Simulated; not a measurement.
# The cost of calculations on AgBr

The system is a crystal of composition AgBr. A run at the r²SCAN level (12 atoms, 6×2×4 k mesh) took 2.9 min, on 4 threads of an Arm Neoverse V1.

Cell: 12 atoms, space group Pmmn, edges of 4.473, 12.983 and 6.887 Å, angles of 90°, 33.33 Å³ per atom. Single points with forces and stress, computed with an electronic-structure code. Settings: no spin polarisation. Each one ran with 4 threads of an Arm Neoverse V1.
- PBE (plane waves to 420 eV with PAW; 4×2×4 mesh): 10 s; gap 1.23 eV, pressure 0.0 GPa, largest force 0.010 eV/Å
- r²SCAN (plane waves to 500 eV with PAW; 6×2×4 mesh; also bands on a path, DOS, populations and fields on a grid): 2.9 min; gap 1.66 eV, pressure −0.8 GPa, largest force 0.018 eV/Å

No ratio is drawn from the two times, since the runs differ in settings.

The r²SCAN run was launched with `dft run input.yaml --threads 4 --pin off --max-ram 8192MiB --backend cpu --events-out ev --progress --plain --runs-dir out`.

Times are wall-clock times, each measured once on a host shared with other jobs, which makes it rough. The program was a development build of December 2026, and later builds may differ in speed. Gaps are read on the k mesh, which can miss the band edges. Results belong to these settings; their convergence is not shown here.
